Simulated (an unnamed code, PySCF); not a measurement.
# AuBr: results and run times by method

AuBr (SMILES [Br][Au]) has 2 atoms, and is taken here as neutral and with spin multiplicity 3, which need not be its ground state. A run at the MP2/def2-TZVP level (88 basis functions) needed 33 s in the unnamed code, on 1 thread of an Arm Neoverse N1.

Neighbour distances: Au–Br 2.35 Å. Single point, run with the unnamed code. Settings: def2-TZVP (88 functions); unrestricted; density fitting; core potential. MP2 (9 frozen orbitals) took 33 s on 1 thread of an Arm Neoverse N1. Result: energy −2707.82871 hartree, correlation energy −0.66329 hartree.

The geometry is the same as above. Single point, run with PySCF 2.14.0. Settings: def2-SVP (64 functions); unrestricted; core potential. HF result: energy −2706.82998 hartree, dipole 2.64 D.

The MP2/def2-TZVP run was launched with `dft run run.yaml --threads 1 --pin off --max-ram 2610MiB --events-out events.jsonl --progress --plain --runs-dir runs`.

Each time is the wall time of a single run on a shared host, where other jobs can slow it. The times of the unnamed code are those of a development build of December 2026. Unless noted, its times include a search for a lower state from other starts. The results hold for the settings shown, and need not be converged.
